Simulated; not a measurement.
# What r²SCAN and CCSD(T) cost for C3H10BeSi

C3H10BeSi (SMILES [BeH][CH2][SiH2]CC) has 15 atoms, and is taken here as neutral and with spin multiplicity 1. A run at the CCSD(T)/def2-SVP level (119 basis functions) took 18 s, on 2 threads of an Intel Xeon at 2.7 GHz. Every run below took under a minute.

Neighbour distances include: Si–C 1.88 to 1.89 Å, C–C 1.53 Å, Be–C 1.67 Å, Si–H 1.50 Å. Single points, computed with an electronic-structure code. Each run used 2 threads of an Intel Xeon at 2.7 GHz.

| Method | Basis | Energy (hartree) | Correlation energy (hartree) | HOMO–LUMO gap (eV) | Dipole (D) | Wall time | Notes |
| --- | --- | --- | --- | --- | --- | --- | --- |
| PBE0 | def2-SVPD (176 functions) | −424.08739 | – | 7.67 | 0.78 | 6.9 s | also forces |
| MP2 | def2-TZVPP (294 functions) | −423.78998 | −0.73572 | – | – | 11 s | 8 frozen orbitals |
| CCSD(T) | def2-SVP (119 functions) | −423.46492 | −0.65944 | – | – | 18 s | 8 frozen orbitals |

No ratio to PBE0/def2-SVPD is drawn for MP2/def2-TZVPP or CCSD(T)/def2-SVP, since the runs differ in settings.

Another geometry was used too. Neighbour distances include: Si–C 1.89 to 1.91 Å, C–C 1.52 Å, Be–C 1.73 Å, Si–H 1.47 Å. Single point, computed with an electronic-structure code. Settings: def2-SVP (119 functions); no search from other starts. r²SCAN-D4 took 2.0 s on 2 threads of an Intel Xeon at 2.7 GHz. Result: energy −424.25015 hartree.

The CCSD(T)/def2-SVP run was launched with `dft run input.yaml --threads 2 --pin off --max-ram 4350MiB --events-out events.jsonl --progress --plain --runs-dir runs`.

Times are wall-clock times, each measured once on a host shared with other jobs, which makes it rough. The program was a development build of December 2026, and later builds may differ in speed. Unless noted, its times include a search for a lower state from other starts. Results belong to these settings; their convergence is not shown here.
